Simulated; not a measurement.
# CAgIO: results and run times by method

CAgIO has 4 atoms, and is taken here with a charge of +1 and with spin multiplicity 2. A run at the PBE0-D4/def2-TZVP level (152 basis functions) finished in 14 s, on 4 threads of an Arm Neoverse V2, building on an earlier run.

Neighbour distances: Ag–I 2.56 Å, Ag–C 2.04 Å, C–O 1.13 Å. Single points, computed with an electronic-structure code. Settings: def2-TZVP (152 functions); unrestricted; no search from other starts; core potential; started from an earlier run. Each run used 4 threads of an Arm Neoverse V2.

| Method | Energy (hartree) | Wall time |
| --- | --- | --- |
| PBE-D4 | −557.70104 | 9.0 s |
| r²SCAN-D4 | −557.92775 | 14 s |
| PBE0-D4 | −557.70129 | 14 s |

No ratio to PBE-D4 is drawn for r²SCAN-D4 or PBE0-D4, because of a start from an earlier run.

The PBE0-D4 run was launched with `dft run in.yaml --threads 4 --pin off --events-out ev --progress --plain --max-ram 3916MiB`.

Each time is the wall time of a single run on a host shared with other jobs, which makes it rough. The program was a development build of December 2026, and later builds may differ in speed. Results belong to these settings; their convergence is not shown here.
